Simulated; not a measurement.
Timings for LiTaO2: PBE and r²SCAN

The system is a crystal of composition LiTaO2. A run at the r²SCAN level (4 atoms, 12×12×12 k mesh) finished in 48 s, on 1 thread of an Intel Xeon at 2.5 GHz (Skylake/Cascade Lake).

Cell: 4 atoms, space group R3m, edges of 5.634 Å, angles of 29.9°, 9.83 Å³ per atom. Single points with forces and stress, run with an electronic-structure code. Settings: a 12×12×12 k mesh; no spin polarisation. Hardware for each run: 1 thread of an Intel Xeon at 2.5 GHz (Skylake/Cascade Lake).

Method  Basis        Gap (eV)  Pressure (GPa)  Largest force (eV/Å)  Wall time  Notes
PBE     PAW, 420 eV  1.85      0.0             0.003                 3.1 min    also bands on a path, DOS, Bader charges, populations and fields on a grid
r²SCAN  PAW, 500 eV  2.08      −5.3            0.252                 48 s

No ratio is drawn from the two times, since the runs differ in settings.

The r²SCAN run was launched with:
    dft run input.yaml --threads 1 --pin off --max-ram 2560MiB --backend cpu --events-out ev --progress --plain --runs-dir out

Each time is the wall time of a single run on a host shared with other jobs, which makes it rough. The times of the program are those of a development build of December 2026. Gaps are read on the k mesh, which can miss the band edges. The results hold for the settings shown, and need not be converged.
